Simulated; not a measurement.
# What MP2 and CCSD(T) cost for C2H7AlBF

C2H7AlBF (SMILES B[CH2][AlH][CH2]F) has 12 atoms, and is taken here as neutral and with spin multiplicity 1. A run at the CCSD(T)/def2-SVP level (109 basis functions) needed 7.8 s, on 2 threads of an Intel Xeon Platinum 8259CL (Cascade Lake). Every run below took under ten seconds.

Neighbour distances include: Al–C 1.99 to 2.01 Å, C–F 1.40 Å, B–C 1.52 Å, Al–H 1.60 Å. Single points, run with an electronic-structure code. Each run used 2 threads of an Intel Xeon Platinum 8259CL (Cascade Lake).

| Method | Basis | Energy (hartree) | Correlation energy (hartree) | Wall time | Notes |
| --- | --- | --- | --- | --- | --- |
| MP2 | def2-TZVPP (264 functions) | −446.68788 | −0.77961 | 6.9 s | 9 frozen orbitals |
| CCSD(T) | def2-SVP (109 functions) | −446.27282 | −0.69049 | 7.8 s | 9 frozen orbitals |

No ratio is drawn from the two times, since the runs differ in settings.

The CCSD(T)/def2-SVP run was launched with `dft run input.yaml --threads 2 --pin off --max-ram 5220MiB --events-out events.jsonl --progress --plain --runs-dir runs`.

Each time is the wall time of a single run on a shared host, where other jobs can slow it. The program was a development build of December 2026, and later builds may differ in speed. Unless noted, its times include a search for a lower state from other starts. Results belong to these settings; their convergence is not shown here.
